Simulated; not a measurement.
# What HF and r²SCAN cost for B2N2H4F4

B2N2H4F4 (SMILES [NH3+][B-](F)=[NH+][B-](F)(F)F) has 12 atoms, and is taken here as neutral and with spin multiplicity 1. A run at the r²SCAN-D4/def2-SVP level (132 basis functions) finished in 3.0 s, on 2 threads of an Arm Neoverse V1. Every run below took under ten seconds.

Neighbour distances: B–F 1.33 to 1.40 Å, B–N 1.35 to 1.57 Å, N–H 1.00 to 1.03 Å. Single points, run with an electronic-structure code. Hardware for each run: 2 threads of an Arm Neoverse V1.

| Method | Basis | Energy (hartree) | HOMO–LUMO gap (eV) | Wall time | Notes |
| --- | --- | --- | --- | --- | --- |
| r²SCAN-D4 | def2-SVP (132 functions) | −560.63627 | 7.19 | 3.0 s | no search from other starts |
| HF | STO-3G (44 functions) | −550.97762 | – | 0.26 s |  |

No cost ratio is given, since the runs differ in settings.

The r²SCAN-D4/def2-SVP run was launched with `dft run input.yaml --threads 2 --pin off --max-ram 6090MiB --events-out events.jsonl --progress --plain --runs-dir runs`.

Times are wall-clock times, each measured once on a shared host, where other jobs can slow it. The times of the program are those of a development build of December 2026. Unless noted, its times include a search for a lower state from other starts. Results belong to these settings; their convergence is not shown here.
